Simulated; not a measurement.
# Timings for CH4AlNSeSi: BLYP, CCSD(T) and more

CH4AlNSeSi (SMILES [AlH2][N]1[SiH2]C1=[Se]) has 9 atoms, and is taken here as neutral and with spin multiplicity 1. A run at the CCSD(T)/def2-TZVPP level (250 basis functions) finished in 3.3 min, on 4 threads of an Arm Neoverse V1.

Neighbour distances include: C–Se 1.76 Å, Si–N 1.76 Å, Al–N 1.82 Å, Si–C 1.82 Å. Single points, computed with an electronic-structure code. Each run used 4 threads of an Arm Neoverse V1.

| Method | Basis | Energy (hartree) | Correlation energy (hartree) | HOMO–LUMO gap (eV) | Dipole (D) | Wall time | Notes |
| --- | --- | --- | --- | --- | --- | --- | --- |
| BLYP-D4 | def2-TZVPP (250 functions) | −3028.80377 | – | 1.65 | – | 2.6 s |  |
| revPBE-D4 | def2-TZVPP (250 functions) | −3028.45916 | – | 1.71 | – | 2.6 s |  |
| B97M-V | def2-TZVPP (250 functions) | −3028.20034 | – | 2.04 | – | 12 s |  |
| r²SCAN-D4 | def2-TZVPP (250 functions) | −3028.65681 | – | 2.03 | 3.75 | 7.0 s | also forces |
| HSE06-D4 | def2-TZVPP (250 functions) | −3028.12943 | – | 2.70 | – | 4.7 s |  |
| PBE0-D4 | def2-TZVPP (250 functions) | −3028.14398 | – | 3.46 | – | 4.5 s |  |
| r²SCAN0-D4 | def2-TZVPP (250 functions) | −3028.62358 | – | 3.68 | – | 8.0 s |  |
| PBE-QIDH | def2-TZVPP (250 functions) | −3027.62826 | – | – | – | 8.0 s | 21 frozen orbitals |
| MP2 | def2-QZVPP (463 functions) | −3026.59836 | −1.15939 | – | – | 40 s | 21 frozen orbitals |
| RPA@PBE | def2-TZVPP (250 functions) | −3026.63196 | −1.33605 | – | – | 7.0 s | 21 frozen orbitals |
| CCSD(T) | def2-TZVPP (250 functions) | −3026.25879 | −0.88788 | – | – | 3.3 min | 21 frozen orbitals |

With matching settings and hardware, PBE-QIDH/def2-TZVPP took about 3.1 times as long as BLYP-D4/def2-TZVPP, RPA@PBE/def2-TZVPP about 2.7 times and CCSD(T)/def2-TZVPP about 78 times. No ratio to BLYP-D4/def2-TZVPP is drawn for r²SCAN-D4/def2-TZVPP or MP2/def2-QZVPP, since the runs differ in settings.

The CCSD(T)/def2-TZVPP run was launched with `dft run in.yaml --threads 4 --pin off --events-out ev --progress --plain --max-ram 10444MiB`.

Times are wall-clock times, each measured once on a shared host, where other jobs can slow it. The times of the program are those of a development build of December 2026. Unless noted, its times include a search for a lower state from other starts. The results hold for the settings shown, and need not be converged.
